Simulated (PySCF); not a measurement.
# Timings for C5H6F4O: PW91 and BHandHLYP

C5H6F4O (SMILES C=C(F)C(OC)C(F)(F)F) has 16 atoms, and is taken here as neutral and with spin multiplicity 1. An NMR calculation at the BHandHLYP/pcSseg-1 level (200 basis functions) finished in 37 s in PySCF, on 1 thread of an Intel Xeon Platinum 8488C (Sapphire Rapids). Every run below took under a minute.

Neighbour distances: C–F 1.33 to 1.35 Å, C–O 1.40 to 1.41 Å, C–C 1.32 to 1.54 Å, C–H 1.07 to 1.10 Å. NMR calculations, computed with PySCF 2.14.0 (with in-house routines). Settings: pcSseg-1 (200 functions); density fitting. Hardware for each run: 1 thread of an Intel Xeon Platinum 8488C (Sapphire Rapids).
- PW91: 48 s; mean C shielding 70.2 ppm, mean H shielding 27.40 ppm, HOMO–LUMO gap 5.28 eV
- BHandHLYP (continuum solvent, chloroform; also field gradients): 37 s; mean C shielding 77.6 ppm, mean H shielding 27.41 ppm, HOMO–LUMO gap 9.92 eV

No cost ratio is given, since the runs differ in settings.

Times are wall-clock times, each measured once on a shared host, where other jobs can slow it. The results hold for the settings shown, and need not be converged.
